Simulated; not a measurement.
# The cost of calculations on ZrO2

The system is a crystal of composition ZrO2. A relaxation of cell and atoms at the r²SCAN level (9 atoms, 3×3×3 k mesh) finished in 37 s, on 2 threads of a virtual AMD Turin (Zen 5). Every run below took under five minutes.

Starting cell: 9 atoms, space group R32, edges of 6.122 Å, angles of 97.6°, 24.75 Å³ per atom. Relaxation of cell and atoms, run with an electronic-structure code. Settings: plane waves to 500 eV with PAW; a 3×3×3 k mesh; no spin polarisation. r²SCAN took 37 s on 2 threads of a virtual AMD Turin (Zen 5). Result: relaxed volume 29.71 Å³/atom, gap 5.36 eV.

Starting cell: 9 atoms, space group R32, edges of 6.515 Å, angles of 97°, 29.99 Å³ per atom. Relaxation of cell and atoms, computed with an electronic-structure code. Further output: fields on a grid. Settings: plane waves to 420 eV with PAW; a 6×6×6 k mesh; no spin polarisation. PBE took 62 s on 2 threads of an Arm Neoverse V2. Result: relaxed volume 30.08 Å³/atom, gap 4.78 eV.

The r²SCAN run was launched with `dft run input.yaml --threads 2 --pin off --max-ram 5120MiB --backend cpu --events-out ev --progress --plain --runs-dir out`.

Times are wall-clock times, each measured once on a shared host, where other jobs can slow it. The times of the program are those of a development build of December 2026. Gaps are read on the k mesh, which can miss the band edges. The results hold for the settings shown, and need not be converged.
